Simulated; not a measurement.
# What PBE and r²SCAN cost for Lu2IrPd

The system is a crystal of composition Lu2IrPd. A relaxation of cell and atoms at the r²SCAN level (4 atoms, 12×12×12 k mesh) took 3.3 min, on 1 thread of an Arm Neoverse V2. Every run below took under five minutes.

Starting cell: 4 atoms, space group Fm-3m, edges of 4.807 Å, angles of 60°, 19.63 Å³ per atom. Relaxations of cell and atoms, run with an electronic-structure code. Settings: a 12×12×12 k mesh; no spin polarisation.

| Method | Basis | Relaxed volume (Å³/atom) | Gap (eV) | Wall time | Hardware |
| --- | --- | --- | --- | --- | --- |
| PBE | PAW, 420 eV | 19.61 | none | 46 s | 1 thread, Intel Xeon Platinum 8559C (Emerald Rapids) |
| r²SCAN | PAW, 500 eV | 19.14 | none | 3.3 min | 1 thread, Arm Neoverse V2 |

No cost ratio is given, since the runs differ in hardware and settings.

The r²SCAN run was launched with `dft run input.yaml --threads 1 --pin off --max-ram 2560MiB --backend cpu --events-out ev --progress --plain --runs-dir out`.

Each time is the wall time of a single run on a host shared with other jobs, which makes it rough. The program was a development build of December 2026, and later builds may differ in speed. Results belong to these settings; their convergence is not shown here.
